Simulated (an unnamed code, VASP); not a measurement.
# The cost of calculations on KAs

The system is a crystal of composition KAs. A run at the PBE0 level (2 atoms, 3×3×3 k mesh) took 56 s in VASP, with 1 MPI rank on an AMD EPYC 7R13 (Zen 3).

Cell: 2 atoms, space group Fm-3m, edges of 4.432 Å, angles of 60°, 30.77 Å³ per atom. Single point, run with VASP 6.6.1. Settings: plane waves to 400 eV with PAW (As, K_sv); a 3×3×3 k mesh; no spin polarisation. PBE0 took 56 s with 1 MPI rank on an AMD EPYC 7R13 (Zen 3). Result: no gap, pressure 3.7 GPa.

The time of PBE0 includes a first step with PBE, which took 3.5 s.

Starting cell: 2 atoms, space group Fm-3m, edges of 4.699 Å, angles of 60°, 36.68 Å³ per atom. Relaxation of cell and atoms, run with the unnamed code. Settings: plane waves to 420 eV with PAW; a 14×14×14 k mesh; no spin polarisation; PBE. Result: relaxed volume 38.49 Å³/atom, no gap.

Each step of the PBE0 run was launched with `mpirun -np 1 vasp_std > vasp.out`.

Each time is the wall time of a single run on a shared host, where other jobs can slow it. The 3×3×3 mesh is coarse, and a denser one would cost more. The results hold for the settings shown, and need not be converged.
